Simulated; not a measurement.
# How long does CCSD(T) take for C2H2AlFMg?

C2H2AlFMg has 7 atoms, and is taken here as neutral and with spin multiplicity 1. A run at the CCSD(T)/def2-SVP level (88 basis functions) finished in 12 s, on 1 thread of an AMD EPYC (Zen 3).

Neighbour distances include: Mg–Al 3.07 Å, Al–F 1.77 Å, Mg–F 2.03 Å, Al–C 1.89 to 2.21 Å. Single points, computed with an electronic-structure code. Each one ran with 1 thread of an AMD EPYC (Zen 3).
- PBE0 (def2-TZVPD, 210 functions; also forces): 13 s; energy −619.43897 hartree, HOMO–LUMO gap 6.12 eV, dipole 1.99 D
- MP2 (def2-TZVPP, 195 functions; 9 frozen orbitals): 8.7 s; energy −618.79240 hartree, correlation energy −0.82292 hartree
- CCSD(T) (def2-SVP, 88 functions; 9 frozen orbitals): 12 s; energy −618.17681 hartree, correlation energy −0.57871 hartree

No ratio to PBE0/def2-TZVPD is drawn for MP2/def2-TZVPP or CCSD(T)/def2-SVP, since the runs differ in settings.

The CCSD(T)/def2-SVP run was launched with `dft run input.yaml --threads 1 --pin off --max-ram 2610MiB --events-out events.jsonl --progress --plain --runs-dir runs`.

Each time is the wall time of a single run on a host shared with other jobs, which makes it rough. The times of the program are those of a development build of December 2026. Unless noted, its times include a search for a lower state from other starts. Results belong to these settings; their convergence is not shown here.
